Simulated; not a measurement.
# How long does PBE0 take for C2H8O3Si?

C2H8O3Si (SMILES CC[Si](O)(O)O) has 14 atoms, and is taken here as neutral and with spin multiplicity 3, which need not be its ground state. A run at the PBE0/def2-SVPD level (197 basis functions) took 37 s, on 2 threads of an Arm Neoverse V2. Every run below took under a minute.

Neighbour distances include: Si–O 1.66 to 1.67 Å, Si–C 1.86 Å, C–C 1.53 Å, O–H 0.96 Å. Single point, computed with an electronic-structure code. Settings: def2-SVPD (197 functions); unrestricted. PBE0 took 37 s on 2 threads of an Arm Neoverse V2. Result: energy −595.33580 hartree.

Another geometry was used too. Neighbour distances include: Si–O 1.63 to 1.64 Å, Si–C 1.90 Å, C–C 1.53 Å, O–H 0.95 Å. Single point, run with an electronic-structure code. Settings: def2-SVP (128 functions); unrestricted; no search from other starts. r²SCAN-D4 took 7.8 s on 2 threads of an Arm Neoverse V2. Result: energy −595.55331 hartree.

The PBE0/def2-SVPD run was launched with `dft run input.yaml --threads 2 --pin off --max-ram 4350MiB --events-out events.jsonl --progress --plain --runs-dir runs`.

Times are wall-clock times, each measured once on a host shared with other jobs, which makes it rough. The program was a development build of December 2026, and later builds may differ in speed. Unless noted, its times include a search for a lower state from other starts. The results hold for the settings shown, and need not be converged.
